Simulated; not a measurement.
# Timings for CH7AlSSi: PBE, CCSD(T) and more

CH7AlSSi has 11 atoms, and is taken here as neutral and with spin multiplicity 1. A run at the CCSD(T)/def2-TZVPP level (255 basis functions) took 82 s, on 4 threads of an Arm Neoverse V2. Every run below took under five minutes.

Neighbour distances include: Si–S 2.27 Å, Al–S 2.44 Å, Al–Si 2.41 Å, C–S 1.82 Å. Single points, run with an electronic-structure code. Each one ran with 4 threads of an Arm Neoverse V2.

| Method | Basis | Energy (hartree) | Correlation energy (hartree) | HOMO–LUMO gap (eV) | Dipole (D) | Wall time | Notes |
| --- | --- | --- | --- | --- | --- | --- | --- |
| PBE-D4 | def2-TZVPP (255 functions) | −971.96929 | – | 4.24 | 2.16 | 2.5 s | also forces |
| r²SCAN-D4 | def2-TZVPP (255 functions) | −972.37773 | – | 4.70 | 2.24 | 4.9 s | also forces |
| PBE0-D4 | def2-TZVPP (255 functions) | −972.06361 | – | 6.05 | – | 3.1 s |  |
| ωB97M-V | def2-TZVPP (255 functions) | −972.38352 | – | 9.75 | 2.02 | 12 s | also forces |
| ωB97X-V | def2-TZVPP (255 functions) | −972.32548 | – | 10.21 | – | 8.0 s |  |
| B2PLYP | def2-TZVPP (255 functions) | −972.06948 | – | – | – | 5.5 s | 16 frozen orbitals |
| MP2 | def2-QZVPP (477 functions) | −971.01424 | −0.61327 | – | – | 20 s | 16 frozen orbitals |
| CCSD(T) | def2-TZVPP (255 functions) | −971.03130 | −0.65926 | – | – | 82 s | 16 frozen orbitals |

With matching settings and hardware, r²SCAN-D4/def2-TZVPP took about 2.0 times as long as PBE-D4/def2-TZVPP, and ωB97M-V/def2-TZVPP about 4.7 times. No ratio to PBE-D4/def2-TZVPP is drawn for the other higher levels, since the runs differ in settings.

The CCSD(T)/def2-TZVPP run was launched with `dft run in.yaml --threads 4 --pin off --events-out ev --progress --plain --max-ram 10444MiB`.

Times are wall-clock times, each measured once on a shared host, where other jobs can slow it. The times of the program are those of a development build of December 2026. Unless noted, its times include a search for a lower state from other starts. The results hold for the settings shown, and need not be converged.
